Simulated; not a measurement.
What PBEsol and HSE06 cost for Zn24F47

The system is a supercell of composition Zn24F47. A run at the HSE06 level (71 atoms, 1×1×1 shifted k mesh) took 57 s, on one NVIDIA GB300 GPU and 8 threads of an Arm Neoverse V2. Every run below took under a minute.

Cell: 71 atoms, edges of 9.434, 9.434 and 9.386 Å, angles of 90°, 11.77 Å³ per atom. Single point with forces, populations and analysis of states, computed with an electronic-structure code. Settings: plane waves to 420 eV with PAW; a 1×1×1 shifted k mesh; spin-polarised; symmetry off. HSE06 took 57 s on one NVIDIA GB300 GPU and 8 threads of an Arm Neoverse V2. Result: gap 0.32 eV, largest force 0.082 eV/Å, net moment 1.00 μB.

At one k point in this cell, the results of HSE06 may be off.

Starting cell: 71 atoms, edges of 9.434, 9.434 and 9.386 Å, angles of 90°, 11.77 Å³ per atom. Its atoms' positions may differ from those above. Relaxation of the atoms, run with an electronic-structure code. Further output: populations. Settings: plane waves to 420 eV with PAW; a 1×1×1 shifted k mesh; spin-polarised; symmetry off. PBEsol took 4.8 s on one NVIDIA GB200 GPU and 8 threads of an Arm Neoverse V2. Result: gap 0.43 eV, net moment 1.00 μB.

The HSE06 run was launched with:
    dft run in.yaml --threads 8 --pin off --max-ram 118750MiB --runs-dir r --events-out ev --progress --plain --backend cuda --devices 0,

Times are wall-clock times, each measured once on a host shared with other jobs, which makes it rough. Other jobs may have used the GPU too. The program was a development build of December 2026, and later builds may differ in speed. With spin, its times can include a search for a lower state. Gaps lie between the cell's highest filled and lowest empty level on the k mesh. Results belong to these settings; their convergence is not shown here.
